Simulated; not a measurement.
# BeGaH3SO at 3 levels of theory: results, times and hardware

BeGaH3SO has 7 atoms, and is taken here as neutral and with spin multiplicity 1. A run at the CCSD(T)/def2-TZVP level (153 basis functions) needed 42 s, on 2 threads of an Arm Neoverse V1. Every run below took under a minute.

Neighbour distances include: Ga–S 2.62 Å, Ga–O 2.03 Å, Be–S 2.01 Å, Be–O 1.59 Å. Single points, computed with an electronic-structure code. Hardware for each run: 2 threads of an Arm Neoverse V1.

| Method | Basis | Energy (hartree) | Wall time | Notes |
| --- | --- | --- | --- | --- |
| r²SCAN-D4 | def2-SVP (88 functions) | −2414.39757 | 1.8 s | no search from other starts |
| HF | STO-3G (40 functions) | −2384.16610 | 0.66 s |  |

No ratio is drawn from the two times, since the runs differ in settings.

Another geometry was used too. Neighbour distances include: Ga–S 2.68 Å, Ga–O 2.11 Å, Be–S 2.13 Å, Be–O 1.58 Å. Single point, computed with an electronic-structure code. Settings: def2-TZVP (153 functions). CCSD(T) (15 frozen orbitals) took 42 s on 2 threads of an Arm Neoverse V1. Result: energy −2412.95114 hartree, correlation energy −0.75931 hartree.

The CCSD(T)/def2-TZVP run was launched with `dft run input.yaml --threads 2 --pin off --max-ram 4350MiB --events-out events.jsonl --progress --plain --runs-dir runs`.

Each time is the wall time of a single run on a host shared with other jobs, which makes it rough. The program was a development build of December 2026, and later builds may differ in speed. Unless noted, its times include a search for a lower state from other starts. The results hold for the settings shown, and need not be converged.
